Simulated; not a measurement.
# Timings for C2H6CuO: r²SCAN, CCSD(T) and more

C2H6CuO has 10 atoms, and is taken here with a charge of +1 and with spin multiplicity 1. A run at the CCSD(T)/def2-SVP level (103 basis functions) finished in 16 s, on 2 threads of an Arm Neoverse V1. Every run below took under a minute.

Neighbour distances include: Cu–O 1.93 Å, Cu–C 2.05 Å, C–C 1.39 Å, O–H 0.98 Å. Single points, run with an electronic-structure code. Hardware for each run: 2 threads of an Arm Neoverse V1.

| Method | Basis | Energy (hartree) | Correlation energy (hartree) | HOMO–LUMO gap (eV) | Wall time | Notes |
| --- | --- | --- | --- | --- | --- | --- |
| PBE0 | def2-TZVPD (216 functions) | −1794.98943 | – | 6.72 | 7.8 s | also forces |
| MP2 | def2-TZVPP (241 functions) | −1794.34953 | −1.46368 | – | 5.7 s | 8 frozen orbitals |
| CCSD(T) | def2-SVP (103 functions) | −1793.37360 | −0.89600 | – | 16 s | 8 frozen orbitals |

No ratio to PBE0/def2-TZVPD is drawn for MP2/def2-TZVPP or CCSD(T)/def2-SVP, since the runs differ in settings.

Another geometry was used too. Neighbour distances include: Cu–O 1.95 Å, Cu–C 2.08 Å, C–C 1.36 Å, O–H 0.97 Å. Single point, run with an electronic-structure code. Settings: def2-SVP (103 functions); no search from other starts. r²SCAN-D4 took 1.9 s on 2 threads of an Arm Neoverse V1. Result: energy −1794.89509 hartree.

The CCSD(T)/def2-SVP run was launched with `dft run input.yaml --threads 2 --pin off --max-ram 4350MiB --events-out events.jsonl --progress --plain --runs-dir runs`.

Times are wall-clock times, each measured once on a shared host, where other jobs can slow it. The times of the program are those of a development build of December 2026. Unless noted, its times include a search for a lower state from other starts. The results hold for the settings shown, and need not be converged.
